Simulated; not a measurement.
# Timings for C2H4FSi2: LDA, CCSD(T) and more

C2H4FSi2 (SMILES F[SiH2]C#C[SiH2]) has 9 atoms, and is taken here as neutral and with spin multiplicity 2. A run at the CCSD(T)/def2-TZVPP level (233 basis functions) needed 4.0 min, on 4 threads of an AMD EPYC 9R45 (Zen 5). Every run below took under five minutes.

Neighbour distances: Si–F 1.60 Å, Si–C 1.80 to 1.82 Å, C–C 1.22 Å, Si–H 1.48 Å. Single points, run with an electronic-structure code. Settings: unrestricted. Hardware for each run: 4 threads of an AMD EPYC 9R45 (Zen 5).

| Method | Basis | Energy (hartree) | Correlation energy (hartree) | Dipole (D) | Wall time | Notes |
| --- | --- | --- | --- | --- | --- | --- |
| LDA | def2-TZVPP (233 functions) | −753.80603 | – | – | 0.65 s |  |
| revPBE-D4 | def2-TZVPP (233 functions) | −757.34602 | – | – | 1.1 s |  |
| B97M-V | def2-TZVPP (233 functions) | −757.32267 | – | – | 3.6 s |  |
| r²SCAN-D4 | def2-TZVPP (233 functions) | −757.36664 | – | 1.48 | 2.3 s | also forces |
| HSE06-D4 | def2-TZVPP (233 functions) | −757.04671 | – | – | 2.0 s |  |
| PBE0-D4 | def2-TZVPP (233 functions) | −757.06864 | – | – | 1.9 s |  |
| r²SCAN0-D4 | def2-TZVPP (233 functions) | −757.33471 | – | – | 3.1 s |  |
| PBE-QIDH | def2-TZVPP (233 functions) | −756.86727 | – | – | 3.1 s | 13 frozen orbitals |
| MP2 | def2-QZVPP (431 functions) | −756.29542 | −0.81184 | – | 18 s | 13 frozen orbitals |
| RPA@PBE | def2-TZVPP (233 functions) | −756.66472 | −1.27628 | – | 2.5 s | 13 frozen orbitals |
| CCSD(T) | def2-TZVPP (233 functions) | −756.28885 | −0.83125 | – | 4.0 min | 13 frozen orbitals |

No ratio to LDA/def2-TZVPP is drawn for the higher levels, because of different settings or searches for a lower state.

The CCSD(T)/def2-TZVPP run was launched with `dft run in.yaml --threads 4 --pin off --events-out ev --progress --plain --max-ram 10444MiB`.

Times are wall-clock times, each measured once on a host shared with other jobs, which makes it rough. The times of the program are those of a development build of December 2026. Unless noted, its times include a search for a lower state from other starts. The results hold for the settings shown, and need not be converged.
